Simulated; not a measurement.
# GaBNH2Cl at 11 levels of theory: results, times and hardware

GaBNH2Cl (SMILES Cl[B]1[NH][GaH]1) has 6 atoms, and is taken here as neutral and with spin multiplicity 1. A run at the CCSD(T)/def2-TZVPP level (180 basis functions) needed 69 s, on 2 threads of an Arm Neoverse V1. Every run below took under five minutes.

Neighbour distances include: Ga–N 1.95 Å, Ga–B 1.99 Å, B–Cl 1.74 Å, B–N 1.37 Å. Single points, run with an electronic-structure code. Each run used 2 threads of an Arm Neoverse V1.

| Method | Basis | Energy (hartree) | Correlation energy (hartree) | HOMO–LUMO gap (eV) | Dipole (D) | Wall time | Notes |
| --- | --- | --- | --- | --- | --- | --- | --- |
| BLYP-D4 | def2-TZVPP (180 functions) | −2465.99935 | – | 3.53 | – | 2.6 s |  |
| revPBE-D4 | def2-TZVPP (180 functions) | −2465.71405 | – | 3.60 | – | 2.5 s |  |
| B97M-V | def2-TZVPP (180 functions) | −2465.46134 | – | 3.90 | – | 9.0 s |  |
| r²SCAN-D4 | def2-TZVPP (180 functions) | −2465.86023 | – | 4.00 | 1.74 | 6.5 s | also forces |
| CAM-B3LYP-D4 | def2-TZVPP (180 functions) | −2466.03721 | – | 7.53 | – | 4.3 s |  |
| HSE06-D4 | def2-TZVPP (180 functions) | −2465.43338 | – | 4.59 | – | 4.1 s |  |
| PBE0-D4 | def2-TZVPP (180 functions) | −2465.44611 | – | 5.35 | – | 4.0 s |  |
| PBE-QIDH | def2-TZVPP (180 functions) | −2465.00547 | – | – | – | 6.5 s | 16 frozen orbitals |
| MP2 | def2-QZVPP (333 functions) | −2464.18199 | −1.00487 | – | – | 21 s | 16 frozen orbitals |
| RPA@PBE | def2-TZVPP (180 functions) | −2464.19491 | −1.13608 | – | – | 5.5 s | 16 frozen orbitals |
| CCSD(T) | def2-TZVPP (180 functions) | −2463.89240 | −0.77169 | – | – | 69 s | 16 frozen orbitals |

On like hardware and at like settings, PBE-QIDH/def2-TZVPP took about 2.5 times as long as BLYP-D4/def2-TZVPP, RPA@PBE/def2-TZVPP about 2.2 times and CCSD(T)/def2-TZVPP about 27 times. No ratio to BLYP-D4/def2-TZVPP is drawn for r²SCAN-D4/def2-TZVPP or MP2/def2-QZVPP, since the runs differ in settings.

The CCSD(T)/def2-TZVPP run was launched with `dft run in.yaml --threads 2 --pin off --events-out ev --progress --plain --max-ram 4352MiB`.

Each time is the wall time of a single run on a host shared with other jobs, which makes it rough. The times of the program are those of a development build of December 2026. Unless noted, its times include a search for a lower state from other starts. The results hold for the settings shown, and need not be converged.
